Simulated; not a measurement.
# The cost of calculations on CH4ClFSi

CH4ClFSi (SMILES C[SiH](F)Cl) has 8 atoms, and is taken here as neutral and with spin multiplicity 3, which need not be its ground state. A run at the PBE0/def2-TZVPD level (202 basis functions) took 72 s, on 2 threads of an Intel Xeon at 2.5 GHz (Skylake/Cascade Lake). Every run below took under five minutes.

Neighbour distances include: Si–Cl 2.06 Å, Si–F 1.62 Å, Si–C 1.85 Å, Si–H 1.48 Å. Single point, run with an electronic-structure code. Settings: def2-TZVPD (202 functions); unrestricted. PBE0 took 72 s on 2 threads of an Intel Xeon at 2.5 GHz (Skylake/Cascade Lake). Result: energy −889.57124 hartree.

Another geometry was used too. Neighbour distances include: Si–Cl 2.01 Å, Si–F 1.61 Å, Si–C 1.89 Å, Si–H 1.45 Å. Single point, computed with an electronic-structure code. Settings: def2-SVP (84 functions); unrestricted; no search from other starts. r²SCAN-D4 took 7.3 s on 2 threads of an Intel Xeon at 2.5 GHz (Skylake/Cascade Lake). Result: energy −889.42085 hartree.

The PBE0/def2-TZVPD run was launched with `dft run input.yaml --threads 2 --pin off --max-ram 4350MiB --events-out events.jsonl --progress --plain --runs-dir runs`.

Times are wall-clock times, each measured once on a host shared with other jobs, which makes it rough. The times of the program are those of a development build of December 2026. Unless noted, its times include a search for a lower state from other starts. Results belong to these settings; their convergence is not shown here.
